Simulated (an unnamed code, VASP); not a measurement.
# How long does r²SCAN take for Cu3SbS3?

The system is a periodic cell of composition Cu3SbS3. A run at the r²SCAN level (28 atoms, 5×5×5 k mesh) finished in 5.3 min in VASP, on one NVIDIA H100 GPU and 4 MPI ranks on an AMD EPYC 7R13 (Zen 3).

Cell: 28 atoms, space group I-43m, edges of 8.736 Å, angles of 109.5°, 18.33 Å³ per atom. Single point with forces, stress and field gradients, computed with VASP 6.6.1. Settings: plane waves to 580 eV with PAW (Cu, S, Sb); a 5×5×5 k mesh; no spin polarisation. r²SCAN took 5.3 min on one NVIDIA H100 GPU and 4 MPI ranks on an AMD EPYC 7R13 (Zen 3). Result: no gap, pressure −1.3 GPa, largest force 0.421 eV/Å.

The time of r²SCAN includes a first step with PBE, which took 2.5 min.

The cell is the same as above. Single point with forces, stress, populations, fields on a grid and field gradients, computed with the unnamed code. Settings: plane waves to 420 eV with PAW; a 5×5×5 k mesh; no spin polarisation; PBE. Result: no gap, pressure 0.7 GPa, largest force 0.159 eV/Å.

Each step of the r²SCAN run was launched with `mpirun -np 4 vasp_std > vasp.out`.

Each time is the wall time of a single run on a shared host, where other jobs can slow it. Other jobs may have used the GPU too. The results hold for the settings shown, and need not be converged.
